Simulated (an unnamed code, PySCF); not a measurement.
C4H5NS: results and run times by method

C4H5NS (SMILES Cc1cscn1) has 11 atoms, and is taken here as neutral and with spin multiplicity 1. A run at the CCSD(T)/def2-TZVPP level (267 basis functions) finished in 51 s in the unnamed code, on 4 threads of an Intel Xeon 6975P-C (Granite Rapids).

Neighbour distances: C–S 1.71 Å, C–N 1.29 to 1.37 Å, C–C 1.36 to 1.49 Å, C–H 1.08 to 1.09 Å. Single points, run with the unnamed code. Each one ran with 4 threads of an Intel Xeon 6975P-C (Granite Rapids).

Method     Basis                       Energy (hartree)  Correlation energy (hartree)  HOMO–LUMO gap (eV)  Dipole (D)  Wall time  Notes
BLYP-D4    def2-TZVPP (267 functions)  −608.40545        –                             4.38                –           1.2 s
revPBE-D4  def2-TZVPP (267 functions)  −608.37479        –                             4.42                –           1.2 s
B97M-V     def2-TZVPP (267 functions)  −608.36614        –                             4.77                –           4.3 s
r²SCAN-D4  def2-TZVPP (267 functions)  −608.32325        –                             4.72                1.26        2.4 s      also forces
HSE06-D4   def2-TZVPP (267 functions)  −608.06936        –                             5.56                –           1.9 s
PBE0-D4    def2-TZVPP (267 functions)  −608.08875        –                             6.34                –           1.8 s
ωB97X-V    def2-TZVPP (267 functions)  −608.34262        –                             10.68               –           4.1 s
B2PLYP     def2-TZVPP (267 functions)  −608.15980        –                             –                   –           3.5 s      10 frozen orbitals
MP2        def2-QZVPP (505 functions)  −607.55140        −1.09104                      –                   –           17 s       10 frozen orbitals
RPA@PBE    def2-TZVPP (267 functions)  −607.99980        −1.62166                      –                   –           3.7 s      10 frozen orbitals
CCSD(T)    def2-TZVPP (267 functions)  −607.54317        −1.10308                      –                   –           51 s       10 frozen orbitals

On like hardware and at like settings, B2PLYP/def2-TZVPP took about 2.9 times as long as BLYP-D4/def2-TZVPP, RPA@PBE/def2-TZVPP about 3.1 times and CCSD(T)/def2-TZVPP about 43 times. No ratio to BLYP-D4/def2-TZVPP is drawn for r²SCAN-D4/def2-TZVPP or MP2/def2-QZVPP, since the runs differ in settings.

Neighbour distances at the start: C–S 1.73 to 1.75 Å, C–N 1.31 to 1.38 Å, C–C 1.39 to 1.50 Å, C–H 1.10 to 1.11 Å. Geometry optimisations, run with the unnamed code. Each one ran with 4 threads of an Intel Xeon at 2.5 GHz (Skylake/Cascade Lake).

Method     Basis                       Energy (hartree)  Dipole (D)  Wall time
PBE-D4     def2-SVP (113 functions)    −607.67350        1.17        17 s
r²SCAN-D4  def2-TZVPP (267 functions)  −608.32341        1.26        83 s
B3LYP-D4   def2-TZVPP (267 functions)  −608.50232        1.30        85 s

No ratio to PBE-D4/def2-SVP is drawn for r²SCAN-D4/def2-TZVPP or B3LYP-D4/def2-TZVPP, since the runs differ in settings.

Neighbour distances: C–S 1.71 Å, C–N 1.29 to 1.37 Å, C–C 1.36 to 1.49 Å, C–H 1.08 to 1.09 Å. Single points, run with PySCF 2.14.0. Each one ran with 1 thread of an Intel Xeon at 2.5 GHz (Skylake/Cascade Lake).

Method   Basis                    Energy (hartree)  Correlation energy (hartree)  HOMO–LUMO gap (eV)  Dipole (D)  Notes
TPSS     6-31G* (98 functions)    −608.41097        –                             4.65                1.14        also forces
B3LYP    6-31G* (98 functions)    −608.35995        –                             6.06                1.18        also forces
B2PLYP   pcseg-1 (113 functions)  −607.93694        –                             –                   –           10 frozen orbitals
CCSD(T)  6-31G* (98 functions)    −607.19246        −0.86557                      –                   –           10 frozen orbitals

The CCSD(T)/def2-TZVPP run was launched with:
    dft run in.yaml --threads 4 --pin off --events-out ev --progress --plain --max-ram 10444MiB

Times are wall-clock times, each measured once on a host shared with other jobs, which makes it rough. The times of the unnamed code are those of a development build of December 2026. Unless noted, its times include a search for a lower state from other starts. The results hold for the settings shown, and need not be converged.
